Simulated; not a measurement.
# What PBE and CCSD(T) cost for C2H5AlSi

C2H5AlSi has 9 atoms, and is taken here as neutral and with spin multiplicity 1. A run at the CCSD(T)/def2-TZVPP level (216 basis functions) finished in 34 s, on 2 threads of an Intel Xeon 6975P-C (Granite Rapids).

Neighbour distances include: Al–Si 2.45 Å, Si–C 1.97 to 2.15 Å, Al–C 1.88 Å, C–C 1.46 Å. Single points, run with an electronic-structure code. Settings: def2-TZVPP (216 functions). Each run used 2 threads of an Intel Xeon 6975P-C (Granite Rapids).

| Method | Energy (hartree) | Correlation energy (hartree) | HOMO–LUMO gap (eV) | Wall time | Notes |
| --- | --- | --- | --- | --- | --- |
| PBE-D4 | −610.72626 | – | – | 2.4 s |  |
| r²SCAN-D4 | −611.00905 | – | – | 4.2 s |  |
| B3LYP-D4 | −611.16530 | – | – | 2.7 s |  |
| PBE0-D4 | −610.78284 | – | 4.57 | 3.5 s |  |
| ωB97M-V | −611.02936 | – | – | 9.0 s |  |
| CCSD(T) | −610.04586 | −0.60258 | – | 34 s | 12 frozen orbitals |

At the same numerical settings on the same kind of machine, r²SCAN-D4 took about 1.7 times as long as PBE-D4, ωB97M-V about 3.7 times and CCSD(T) about 14 times.

The CCSD(T) run was launched with `dft run in.yaml --threads 2 --pin off --events-out ev --progress --plain --max-ram 4352MiB`.

Each time is the wall time of a single run on a host shared with other jobs, which makes it rough. The times of the program are those of a development build of December 2026. Unless noted, its times include a search for a lower state from other starts. The results hold for the settings shown, and need not be converged.
